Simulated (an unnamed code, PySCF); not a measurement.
What r²SCAN cost for C3H8N

C3H8N (SMILES C[CH]NC) has 12 atoms, and is taken here as neutral and with spin multiplicity 2. A run at the ωB97X-D3(BJ)/ma-def2-TZVP level (188 basis functions) finished in PySCF.

Neighbour distances: C–N 1.40 to 1.44 Å, C–C 1.49 Å, N–H 1.01 Å, C–H 1.08 to 1.10 Å. Single points, computed with the unnamed code. Settings: unrestricted. Hardware for each run: 2 threads of an Intel Xeon 6975P-C (Granite Rapids).

Method     Basis                    Energy (hartree)  Wall time  Notes
r²SCAN-D4  def2-SVP (96 functions)  −173.58866        1.5 s      no search from other starts
HF         STO-3G (28 functions)    −170.55898        0.14 s

No ratio is drawn from the two times, since the runs differ in settings.

Another geometry was used too. Neighbour distances: C–N 1.44 to 1.45 Å, C–C 1.52 Å, N–H 1.02 Å, C–H 1.11 to 1.13 Å. Single point, run with PySCF 2.14.0 (with in-house routines). Settings: ma-def2-TZVP (188 functions); unrestricted; density fitting; ωB97X-D3(BJ). Result: energy −173.94667 hartree, dipole 1.31 D.

The r²SCAN-D4/def2-SVP run was launched with:
    dft run input.yaml --threads 2 --pin off --max-ram 4350MiB --events-out events.jsonl --progress --plain --runs-dir runs

Each time is the wall time of a single run on a shared host, where other jobs can slow it. The times of the unnamed code are those of a development build of December 2026. Unless noted, its times include a search for a lower state from other starts. Results belong to these settings; their convergence is not shown here.
